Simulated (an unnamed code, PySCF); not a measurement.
C5H12BP: results and run times by method

C5H12BP (SMILES C1=CP1.CB(C)C) has 19 atoms, and is taken here as neutral and with spin multiplicity 1. An NMR calculation at the PBE0/pcSseg-1 level (186 basis functions) finished in PySCF.

Neighbour distances include: C–P 1.84 Å, C–C 1.30 Å, B–C 1.58 Å, P–H 1.43 Å. No bond of normal length joins C3H9B and C2H3P, which come within 2.87 Å. Single points, run with the unnamed code. Each one ran with 4 threads of an Arm Neoverse V1.

Method     Basis                     Energy (hartree)  Wall time  Notes
r²SCAN-D4  def2-SVP (162 functions)  −563.43995        2.1 s      no search from other starts
HF         STO-3G (51 functions)     −555.19860        0.20 s

No ratio is drawn from the two times, since the runs differ in settings.

Another geometry was used too. Neighbour distances include: C–P 1.84 Å, C–C 1.30 Å, B–C 1.58 Å, P–H 1.42 Å. No bond of normal length joins C3H9B and C2H3P, which come within 2.86 Å. NMR calculation with field gradients and fields on a grid, run with PySCF 2.14.0 (with in-house routines). Settings: pcSseg-1 (186 functions); density fitting; PBE0. Result: mean C shielding 126.1 ppm, mean H shielding 29.63 ppm, HOMO–LUMO gap 6.39 eV.

The r²SCAN-D4/def2-SVP run was launched with:
    dft run input.yaml --threads 4 --pin off --max-ram 7830MiB --events-out events.jsonl --progress --plain --runs-dir runs

Each time is the wall time of a single run on a shared host, where other jobs can slow it. The unnamed code was a development build of December 2026, and later builds may differ in speed. Unless noted, its times include a search for a lower state from other starts. The results hold for the settings shown, and need not be converged.
